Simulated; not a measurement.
# MgSiNH3 at 6 levels of theory: results, times and hardware

MgSiNH3 has 6 atoms, and is taken here as neutral and with spin multiplicity 1. A run at the CCSD(T)/def2-TZVPP level (147 basis functions) needed 21 s, on 2 threads of an Intel Xeon Platinum 8259CL (Cascade Lake).

Neighbour distances include: Mg–Si 2.66 Å, Si–N 1.68 Å, Mg–N 1.96 Å, Si–H 1.52 Å. Single points, run with an electronic-structure code. Settings: def2-TZVPP (147 functions). Each one ran with 2 threads of an Intel Xeon Platinum 8259CL (Cascade Lake).

| Method | Energy (hartree) | Correlation energy (hartree) | HOMO–LUMO gap (eV) | Wall time | Notes |
| --- | --- | --- | --- | --- | --- |
| PBE-D4 | −545.80744 | – | – | 2.2 s |  |
| r²SCAN-D4 | −546.06047 | – | – | 3.8 s |  |
| B3LYP-D4 | −546.19992 | – | – | 2.8 s |  |
| PBE0-D4 | −545.85270 | – | 4.85 | 2.9 s |  |
| ωB97M-V | −546.09235 | – | – | 8.5 s |  |
| CCSD(T) | −545.33380 | −0.57778 | – | 21 s | 7 frozen orbitals |

On like hardware and at like settings, r²SCAN-D4 took about 1.7 times as long as PBE-D4, ωB97M-V about 3.9 times and CCSD(T) about 9.5 times.

The CCSD(T) run was launched with `dft run in.yaml --threads 2 --pin off --events-out ev --progress --plain --max-ram 4352MiB`.

Times are wall-clock times, each measured once on a host shared with other jobs, which makes it rough. The times of the program are those of a development build of December 2026. Unless noted, its times include a search for a lower state from other starts. The results hold for the settings shown, and need not be converged.
